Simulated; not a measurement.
# Timings for C4H9FSi2: MP2 and CCSD(T)

C4H9FSi2 (SMILES C=CC([SiH3])=C[SiH2]F) has 16 atoms, and is taken here as neutral and with spin multiplicity 3, which need not be its ground state. A run at the CCSD(T)/def2-SVP level (151 basis functions) needed 2.1 min, on 4 threads of an Arm Neoverse V2. Every run below took under five minutes.

Neighbour distances include: Si–F 1.65 Å, Si–C 1.86 to 1.89 Å, C–C 1.39 to 1.46 Å, Si–H 1.50 to 1.51 Å. Single points, run with an electronic-structure code. Settings: unrestricted. Each one ran with 4 threads of an Arm Neoverse V2.

| Method | Basis | Energy (hartree) | Correlation energy (hartree) | Wall time | Notes |
| --- | --- | --- | --- | --- | --- |
| MP2 | def2-TZVPP (365 functions) | −835.20621 | −1.08209 | 16 s | 15 frozen orbitals |
| CCSD(T) | def2-SVP (151 functions) | −834.59580 | −0.97826 | 2.1 min | 15 frozen orbitals |

No cost ratio is given, since the runs differ in settings. ⟨S²⟩ of the unrestricted determinant reaches 2.22, against 2.00 for a pure spin state.

The CCSD(T)/def2-SVP run was launched with `dft run input.yaml --threads 4 --pin off --max-ram 7830MiB --events-out events.jsonl --progress --plain --runs-dir runs`.

Times are wall-clock times, each measured once on a shared host, where other jobs can slow it. The times of the program are those of a development build of December 2026. Unless noted, its times include a search for a lower state from other starts. The results hold for the settings shown, and need not be converged.
